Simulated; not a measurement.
# CaMg30S32 at 2 levels of theory: results, times and hardware

The system is a supercell of composition CaMg30S32 with a charge of +1 per cell. A run at the HSE06 level (63 atoms, 1×1×1 shifted k mesh) needed 57 s, on one NVIDIA GB300 GPU and 8 threads of an Arm Neoverse V2. Every run below took under a minute.

Cell: 63 atoms, edges of 11.303 Å, angles of 90°, 22.92 Å³ per atom. Single points with forces, populations and analysis of states, computed with an electronic-structure code. Settings: a 1×1×1 shifted k mesh; spin-polarised; symmetry off. Each run used one NVIDIA GB300 GPU and 8 threads of an Arm Neoverse V2.

| Method | Basis | Gap (eV) | Largest force (eV/Å) | Net moment (μB) | Wall time |
| --- | --- | --- | --- | --- | --- |
| r²SCAN | PAW, 500 eV | 0.63 | 0.115 | 3.00 | 16 s |
| HSE06 | PAW, 420 eV | – | 0.210 | – | 57 s |

No ratio is drawn from the two times, since the runs differ in settings. At one k point in this cell, the results of HSE06 may be off.

The HSE06 run was launched with `dft run in.yaml --threads 8 --pin off --max-ram 118750MiB --runs-dir r --events-out ev --progress --plain --backend cuda --devices 0,`.

Each time is the wall time of a single run on a host shared with other jobs, which makes it rough. Other jobs may have used the GPU too. The program was a development build of December 2026, and later builds may differ in speed. With spin, its times can include a search for a lower state. Gaps lie between the cell's highest filled and lowest empty level on the k mesh. Results belong to these settings; their convergence is not shown here.
